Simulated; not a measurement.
# The cost of calculations on Zn4Ge4As3P5

The system is a periodic cell of composition Zn4Ge4As3P5. A run at the HSE06 level (64 atoms, 1×1×1 k mesh) took 25 s, on one NVIDIA GB200 GPU and 8 threads of an Arm Neoverse V2.

Cell: 64 atoms, space group P1, edges of 11.016, 11.019 and 10.885 Å, angles of 90°, 20.64 Å³ per atom. Single points with forces, populations and analysis of states, computed with an electronic-structure code. Settings: a 1×1×1 k mesh; no spin polarisation. Hardware for each run: one NVIDIA GB200 GPU and 8 threads of an Arm Neoverse V2.

| Method | Basis | Gap (eV) | Largest force (eV/Å) | Wall time |
| --- | --- | --- | --- | --- |
| r²SCAN | PAW, 500 eV | 1.23 | 0.366 | 3.9 s |
| HSE06 | PAW, 420 eV | 1.76 | 0.551 | 25 s |

No cost ratio is given, since the runs differ in settings.

The HSE06 run was launched with `dft run in.yaml --threads 8 --pin off --max-ram 118750MiB --runs-dir r --events-out ev --progress --plain --backend cuda --devices 0, --max-vram 170GiB`.

Each time is the wall time of a single run on a host shared with other jobs, which makes it rough. Other jobs may have used the GPU too. The program was a development build of December 2026, and later builds may differ in speed. Gaps are read on the k mesh, which can miss the band edges. Results belong to these settings; their convergence is not shown here.
